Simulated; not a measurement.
# Timings for C24H8MnN9: PBE, RPA@PBE and more

C24H8MnN9 has 42 atoms, and is taken here as neutral and with spin multiplicity 3, which need not be its ground state. A run at the RPA@PBE/def2-SVP level (533 basis functions) needed 12 s, on one NVIDIA H100 GPU and 2 threads of an AMD EPYC 7R13 (Zen 3), building on an earlier run. Every run below took under a minute.

Neighbour distances: Mn–N 1.52 to 2.11 Å, C–N 1.17 to 1.37 Å, C–C 1.37 to 1.44 Å, C–H 1.09 Å. Single points, computed with an electronic-structure code. Settings: def2-SVP (533 functions); unrestricted; no search from other starts; started from an earlier run. Each run used one NVIDIA H100 GPU and 2 threads of an AMD EPYC 7R13 (Zen 3).

| Method | Energy (hartree) | Correlation energy (hartree) | Wall time | Notes |
| --- | --- | --- | --- | --- |
| PBE-D4 | −2560.19084 | – | 4.5 s | density fitting |
| r²SCAN-D4 | −2561.20281 | – | 7.5 s | density fitting |
| BHLYP-D4 | −2561.08821 | – | 9.5 s | density fitting |
| HSE06-D4 | −2560.08781 | – | 10 s | density fitting |
| PBE0-D4 | −2560.16674 | – | 7.5 s | density fitting |
| MP2 | −2556.62581 | −4.57211 | 12 s | 38 frozen orbitals |
| RPA@PBE | −2558.89767 | −7.36216 | 12 s | 38 frozen orbitals |

No ratio to PBE-D4 is drawn for the higher levels, because of different settings or a start from an earlier run. ⟨S²⟩ of the unrestricted determinant reaches 6.51, against 2.00 for a pure spin state.

The RPA@PBE run was launched with `dft run in.yaml --threads 2 --pin off --events-out ev --progress --plain --max-ram 31744MiB --backend cuda --devices 0, --max-vram 18GiB`.

Times are wall-clock times, each measured once on a host shared with other jobs, which makes it rough. Other jobs may have used the GPU too. The program was a development build of December 2026, and later builds may differ in speed. The results hold for the settings shown, and need not be converged.
